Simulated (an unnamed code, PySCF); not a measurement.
# Timings for C6H10S: r²SCAN, CCSD(T) and more

C6H10S (SMILES C=C1CCSCC1) has 17 atoms, and is taken here as neutral and with spin multiplicity 1. A run at the CCSD(T)/def2-SVP level (152 basis functions) took 32 s in the unnamed code, on 4 threads of an Arm Neoverse V1.

Neighbour distances: C–S 1.81 Å, C–C 1.34 to 1.53 Å, C–H 1.09 to 1.10 Å. Single points, computed with the unnamed code. Each one ran with 4 threads of an Arm Neoverse V1.

| Method | Basis | Energy (hartree) | Correlation energy (hartree) | Wall time | Notes |
| --- | --- | --- | --- | --- | --- |
| MP2 | def2-TZVPP (368 functions) | −631.82317 | −1.18174 | 11 s | 11 frozen orbitals |
| CCSD(T) | def2-SVP (152 functions) | −631.32123 | −1.07299 | 32 s | 11 frozen orbitals |

No cost ratio is given, since the runs differ in settings.

Another geometry was used too. Neighbour distances: C–S 1.82 Å, C–C 1.32 to 1.53 Å, C–H 1.08 to 1.09 Å. NMR calculation, computed with PySCF 2.14.0 (with in-house routines). Settings: pcSseg-1 (176 functions); density fitting; PBE0. Result: mean C shielding 114.1 ppm, mean H shielding 28.69 ppm, HOMO–LUMO gap 6.62 eV.

Another geometry was used too. Neighbour distances: C–S 1.83 Å, C–C 1.32 to 1.52 Å, C–H 1.08 to 1.10 Å. Single point, run with the unnamed code. Settings: def2-SVP (152 functions); no search from other starts. r²SCAN-D4 took 1.9 s on 4 threads of an Arm Neoverse V1. Result: energy −632.36095 hartree.

The CCSD(T)/def2-SVP run was launched with `dft run input.yaml --threads 4 --pin off --max-ram 7830MiB --events-out events.jsonl --progress --plain --runs-dir runs`.

Times are wall-clock times, each measured once on a host shared with other jobs, which makes it rough. The unnamed code was a development build of December 2026, and later builds may differ in speed. Unless noted, its times include a search for a lower state from other starts. Results belong to these settings; their convergence is not shown here.
